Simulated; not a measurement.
# What PBE and CCSD(T) cost for LiBGeH4

LiBGeH4 has 7 atoms, and is taken here as neutral and with spin multiplicity 1. A run at the CCSD(T)/def2-TZVPP level (154 basis functions) took 19 s, on 2 threads of an Arm Neoverse V2.

Neighbour distances include: B–Ge 2.04 Å, Li–Ge 2.37 Å, Li–B 2.20 Å, Ge–H 1.56 to 1.85 Å. Single points, run with an electronic-structure code. Settings: def2-TZVPP (154 functions). Hardware for each run: 2 threads of an Arm Neoverse V2.
- PBE-D4: 1.4 s; energy −2111.37686 hartree
- r²SCAN-D4: 2.9 s; energy −2111.72827 hartree
- B3LYP-D4: 1.9 s; energy −2111.83249 hartree
- PBE0-D4: 1.8 s; energy −2111.44299 hartree, HOMO–LUMO gap 4.20 eV
- ωB97M-V: 7.0 s; energy −2111.60863 hartree
- CCSD(T) (10 frozen orbitals): 19 s; energy −2110.26985 hartree, correlation energy −0.47510 hartree

At the same numerical settings on the same kind of machine, r²SCAN-D4 took about 2.0 times as long as PBE-D4, ωB97M-V about 4.8 times and CCSD(T) about 13 times.

The CCSD(T) run was launched with `dft run in.yaml --threads 2 --pin off --events-out ev --progress --plain --max-ram 4352MiB`.

Times are wall-clock times, each measured once on a shared host, where other jobs can slow it. The program was a development build of December 2026, and later builds may differ in speed. Unless noted, its times include a search for a lower state from other starts. The results hold for the settings shown, and need not be converged.
